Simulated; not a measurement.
# CO2S2 at 2 levels of theory: results, times and hardware

CO2S2 (SMILES [S-]C12O[S+]1O2) has 5 atoms, and is taken here as neutral and with spin multiplicity 1. A run at the r²SCAN-D4/def2-SVP level (78 basis functions) needed 3.3 s, on 1 thread of an Arm Neoverse N1. Every run below took under ten seconds.

Neighbour distances: S–O 1.70 Å, C–S 1.60 to 2.19 Å, C–O 1.34 Å. Single points, computed with an electronic-structure code. Each one ran with 1 thread of an Arm Neoverse N1.

| Method | Basis | Energy (hartree) | Wall time | Notes |
| --- | --- | --- | --- | --- |
| r²SCAN-D4 | def2-SVP (78 functions) | −984.31238 | 3.3 s | no search from other starts |
| HF | STO-3G (33 functions) | −971.36602 | 0.30 s |  |

No cost ratio is given, since the runs differ in settings.

The r²SCAN-D4/def2-SVP run was launched with `dft run input.yaml --threads 1 --pin off --max-ram 2610MiB --events-out events.jsonl --progress --plain --runs-dir runs`.

Times are wall-clock times, each measured once on a shared host, where other jobs can slow it. The program was a development build of December 2026, and later builds may differ in speed. Unless noted, its times include a search for a lower state from other starts. Results belong to these settings; their convergence is not shown here.
